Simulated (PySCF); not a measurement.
# How long does PBE0 take for C5H11O2?

C5H11O2 (SMILES CCCC([O-])OC) has 18 atoms, and is taken here with a charge of −1 and with spin multiplicity 1. An NMR calculation at the PBE0/pcSseg-1 level (174 basis functions) needed 18 s in PySCF, on 1 thread of an Arm Neoverse V1.

Neighbour distances: C–O 1.29 to 1.53 Å, C–C 1.52 to 1.55 Å, C–H 1.10 to 1.14 Å. NMR calculation, run with PySCF 2.14.0 (with in-house routines). Settings: pcSseg-1 (174 functions); density fitting. PBE0 took 18 s on 1 thread of an Arm Neoverse V1. Result: mean C shielding 135.6 ppm, mean H shielding 29.34 ppm, HOMO–LUMO gap 5.16 eV.

The geometry is the same as above. Single point, computed with PySCF 2.14.0 (with in-house routines). Settings: ma-def2-SVP (181 functions); density fitting. ωB97X-D3(BJ) took 11 s on 1 thread of an Arm Neoverse V1. Result: energy −347.50461 hartree, HOMO–LUMO gap 7.41 eV.

Times are wall-clock times, each measured once on a shared host, where other jobs can slow it. Results belong to these settings; their convergence is not shown here.
